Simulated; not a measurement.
Cd4S3 at 2 levels of theory: results, times and hardware

The system is a crystal of composition Cd4S3. A run at the r²SCAN level (7 atoms, 6×6×6 k mesh) needed 35 s, on 1 thread of an Arm Neoverse V2. Every run below took under a minute.

Cell: 7 atoms, space group P-43m, edges of 5.578 Å, angles of 90°, 24.79 Å³ per atom. Single points with forces and stress, run with an electronic-structure code. Settings: no spin polarisation. Each one ran with 1 thread of an Arm Neoverse V2.

Method  Basis        k mesh  Gap (eV)  Pressure (GPa)  Largest force (eV/Å)  Wall time
PBE     PAW, 420 eV  4×4×4   0.59      0.0             0.004                 6.1 s
r²SCAN  PAW, 500 eV  6×6×6   0.88      −1.5            0.015                 35 s

No cost ratio is given, since the runs differ in settings.

The r²SCAN run was launched with:
    dft run input.yaml --threads 1 --pin off --max-ram 2560MiB --backend cpu --events-out ev --progress --plain --runs-dir out

Each time is the wall time of a single run on a shared host, where other jobs can slow it. The times of the program are those of a development build of December 2026. Gaps are read on the k mesh, which can miss the band edges. Results belong to these settings; their convergence is not shown here.
